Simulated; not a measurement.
# The cost of calculations on CH6GeO2

CH6GeO2 (SMILES CO.[O]=[GeH2]) has 10 atoms, and is taken here as neutral and with spin multiplicity 1. A run at the CCSD(T)/def2-SVP level (104 basis functions) finished in 20 s, on 1 thread of an Intel Xeon at 2.7 GHz. Every run below took under a minute.

Neighbour distances include: Ge–O 1.58 Å, C–O 1.42 Å, Ge–H 1.52 Å, O–H 0.97 Å. No bond of normal length joins GeH2O and CH4O, which come within 2.36 Å. Single points, run with an electronic-structure code. Settings: def2-SVP (104 functions). Each one ran with 1 thread of an Intel Xeon at 2.7 GHz.

| Method | Energy (hartree) | Correlation energy (hartree) | Wall time | Notes |
| --- | --- | --- | --- | --- |
| PBE-D4 | −2268.17737 | – | 2.2 s |  |
| SVWN5 | −2264.08432 | – | 2.4 s |  |
| B97M-V | −2268.26505 | – | 9.3 s |  |
| B3LYP-D4 | −2268.76303 | – | 3.3 s |  |
| LC-ωPBE | −2268.32338 | – | 2.8 s |  |
| PBE0-D3(BJ)-ATM | −2268.23556 | – | 3.3 s |  |
| MP2 | −2266.74466 | −0.76343 | 3.6 s | 12 frozen orbitals |
| RPA@PBE | −2267.10289 | −1.17918 | 6.0 s | 12 frozen orbitals |
| CCSD(T) | −2266.79063 | −0.80941 | 20 s | 12 frozen orbitals |

At the same numerical settings on the same kind of machine, B97M-V took about 4.2 times as long as PBE-D4, PBE0-D3(BJ)-ATM about 1.5 times and MP2 about 1.6 times. No ratio to PBE-D4 is drawn for RPA@PBE or CCSD(T), because of different settings or searches for a lower state. MP2 gives 94 % of the correlation energy of CCSD(T).

The CCSD(T) run was launched with `dft run molecule.yaml --threads 1 --pin off --max-ram 2610MiB --events-out events.jsonl --progress --plain --runs-dir runs`.

Each time is the wall time of a single run on a shared host, where other jobs can slow it. The program was a development build of December 2026, and later builds may differ in speed. Unless noted, its times include a search for a lower state from other starts. Results belong to these settings; their convergence is not shown here.
